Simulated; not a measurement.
# Timings for AlSi2H4Cl: HF and r²SCAN

AlSi2H4Cl has 8 atoms, and is taken here as neutral and with spin multiplicity 1. A run at the r²SCAN-D4/def2-SVP level (92 basis functions) took 7.2 s, on 1 thread of an AMD EPYC (Zen 3). Every run below took under ten seconds.

Neighbour distances include: Si–Cl 2.38 Å, Al–Cl 2.23 Å, Si–Si 2.30 Å, Al–Si 2.61 Å. Single points, computed with an electronic-structure code. Hardware for each run: 1 thread of an AMD EPYC (Zen 3).

| Method | Basis | Energy (hartree) | HOMO–LUMO gap (eV) | Wall time | Notes |
| --- | --- | --- | --- | --- | --- |
| r²SCAN-D4 | def2-SVP (92 functions) | −1283.40429 | 0.91 | 7.2 s | no search from other starts |
| HF | STO-3G (40 functions) | −1267.02145 | – | 0.83 s |  |

No ratio is drawn from the two times, since the runs differ in settings.

The r²SCAN-D4/def2-SVP run was launched with `dft run input.yaml --threads 1 --pin off --max-ram 2610MiB --events-out events.jsonl --progress --plain --runs-dir runs`.

Times are wall-clock times, each measured once on a host shared with other jobs, which makes it rough. The program was a development build of December 2026, and later builds may differ in speed. Unless noted, its times include a search for a lower state from other starts. The results hold for the settings shown, and need not be converged.
